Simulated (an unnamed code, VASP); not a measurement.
# How long does r²SCAN take for Ti2MoTe2?

The system is a crystal of composition Ti2MoTe2. A run at the r²SCAN level (5 atoms, 12×12×4 k mesh) needed 23 s in the unnamed code, on 1 thread of an Intel Xeon 6975P-C (Granite Rapids).

Starting cell: 5 atoms, space group P-3m1, edges of 3.600, 3.600 and 9.800 Å, angles of 90°, 90° and 120°, 22.00 Å³ per atom. Relaxation of cell and atoms, computed with VASP 6.6.1. Settings: plane waves to 500 eV with PAW (Mo_sv, Te, Ti_sv); a 5×5×2 k mesh; no spin polarisation; PBE. Result: relaxed volume 22.05 Å³/atom, no gap.

Another cell: 5 atoms, space group P-3m1, edges of 3.260, 3.260 and 12.467 Å, angles of 90°, 90° and 120°, 22.95 Å³ per atom. Single point with forces and stress, computed with the unnamed code. Settings: plane waves to 500 eV with PAW; a 12×12×4 k mesh; no spin polarisation. r²SCAN took 23 s on 1 thread of an Intel Xeon 6975P-C (Granite Rapids). Result: no gap, pressure −0.7 GPa, largest force 0.093 eV/Å.

The r²SCAN run was launched with `dft run input.yaml --threads 1 --pin off --max-ram 2560MiB --backend cpu --events-out ev --progress --plain --runs-dir out`.

Times are wall-clock times, each measured once on a host shared with other jobs, which makes it rough. The times of the unnamed code are those of a development build of December 2026. The results hold for the settings shown, and need not be converged.
